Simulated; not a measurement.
# Zr31CdO64 at 2 levels of theory: results, times and hardware

The system is a supercell of composition Zr31CdO64 with a charge of −2 per cell. A run at the HSE06 level (96 atoms, 1×1×1 shifted k mesh) needed 32 s, on one NVIDIA GB200 GPU and 8 threads of an Arm Neoverse V2. Every run below took under a minute.

Cell: 96 atoms, edges of 10.256, 10.423 and 10.590 Å, angles of 90°, 99.6° and 90°, 11.63 Å³ per atom. Single points with forces, populations and analysis of states, run with an electronic-structure code. Settings: a 1×1×1 shifted k mesh; no spin polarisation; symmetry off. Each run used one NVIDIA GB200 GPU and 8 threads of an Arm Neoverse V2.
- r²SCAN (plane waves to 500 eV with PAW): 4.4 s; gap 4.18 eV, largest force 0.130 eV/Å
- HSE06 (plane waves to 420 eV with PAW): 32 s; gap 5.27 eV, largest force 0.330 eV/Å

No ratio is drawn from the two times, since the runs differ in settings.

The HSE06 run was launched with `dft run in.yaml --threads 8 --pin off --max-ram 118750MiB --runs-dir r --events-out ev --progress --plain --backend cuda --devices 0, --max-vram 170GiB`.

Times are wall-clock times, each measured once on a shared host, where other jobs can slow it. Other jobs may have used the GPU too. The program was a development build of December 2026, and later builds may differ in speed. Gaps lie between the cell's highest filled and lowest empty level on the k mesh. Results belong to these settings; their convergence is not shown here.
